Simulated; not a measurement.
# Timings for C2H7B2N: PBE, CCSD(T) and more

C2H7B2N (SMILES NBC1BC1) has 12 atoms, and is taken here as neutral and with spin multiplicity 1. A run at the CCSD(T)/def2-TZVPP level (253 basis functions) needed 94 s, on 4 threads of an Arm Neoverse V2.

Neighbour distances include: B–N 1.40 Å, C–C 1.56 Å, B–C 1.51 to 1.54 Å, N–H 1.00 to 1.01 Å. Single points, run with an electronic-structure code. Each one ran with 4 threads of an Arm Neoverse V2.

| Method | Basis | Energy (hartree) | Correlation energy (hartree) | HOMO–LUMO gap (eV) | Dipole (D) | Wall time | Notes |
| --- | --- | --- | --- | --- | --- | --- | --- |
| PBE-D4 | def2-TZVPP (253 functions) | −184.67877 | – | 3.71 | 1.67 | 1.9 s | also forces |
| r²SCAN-D4 | def2-TZVPP (253 functions) | −184.82368 | – | 4.33 | 1.60 | 3.4 s | also forces |
| B3LYP-D4 | def2-TZVPP (253 functions) | −184.96694 | – | 5.54 | 1.55 | 3.1 s | also forces |
| PBE0-D4 | def2-TZVPP (253 functions) | −184.70956 | – | 5.97 | – | 1.9 s |  |
| ωB97X-V | def2-TZVPP (253 functions) | −184.88812 | – | 10.54 | – | 5.5 s |  |
| B2PLYP | def2-TZVPP (253 functions) | −184.76449 | – | – | – | 4.0 s | 5 frozen orbitals |
| MP2 | def2-QZVPP (495 functions) | −184.49284 | −0.79134 | – | – | 17 s | 5 frozen orbitals |
| CCSD(T) | def2-TZVPP (253 functions) | −184.51085 | −0.81805 | – | – | 94 s | 5 frozen orbitals |

On like hardware and at like settings, r²SCAN-D4/def2-TZVPP took about 1.8 times as long as PBE-D4/def2-TZVPP, and B3LYP-D4/def2-TZVPP about 1.7 times. No ratio to PBE-D4/def2-TZVPP is drawn for the other higher levels, since the runs differ in settings.

The CCSD(T)/def2-TZVPP run was launched with `dft run in.yaml --threads 4 --pin off --events-out ev --progress --plain --max-ram 10444MiB`.

Each time is the wall time of a single run on a shared host, where other jobs can slow it. The program was a development build of December 2026, and later builds may differ in speed. Unless noted, its times include a search for a lower state from other starts. Results belong to these settings; their convergence is not shown here.
